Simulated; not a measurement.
# Timings for Ir12: PBE and r²SCAN

The system is a slab of composition Ir12. A run at the r²SCAN+rVV10 level (12 atoms, 9×9×1 k mesh) took 6.5 s, on one NVIDIA H100 GPU and 2 threads of an AMD EPYC 7R13 (Zen 3).

Starting cell: 12 atoms, edges of 4.811, 4.811 and 28.000 Å, angles of 90°, 90° and 120°. Relaxation of the atoms, computed with an electronic-structure code. Settings: plane waves to 420 eV with PAW (an earlier set); a 9×9×1 k mesh; no spin polarisation. PBE took 28 s on one NVIDIA H100 GPU and 2 threads of an AMD EPYC 7R13 (Zen 3). Result: no gap.

Another structure of this composition: 12 atoms, edges of 4.754, 4.754 and 27.851 Å, angles of 90°, 90° and 120°. Single point with forces, computed with an electronic-structure code. Settings: plane waves to 500 eV with PAW (an earlier set); a 9×9×1 k mesh; no spin polarisation. r²SCAN+rVV10 took 6.5 s on one NVIDIA H100 GPU and 2 threads of an AMD EPYC 7R13 (Zen 3). Result: no gap, largest force 0.714 eV/Å.

The forces show that the atoms are well away from equilibrium.

Times are wall-clock times, each measured once on a host shared with other jobs, which makes it rough. Other jobs may have used the GPU too. The times of the program are those of a development build of December 2026. Results belong to these settings; their convergence is not shown here.
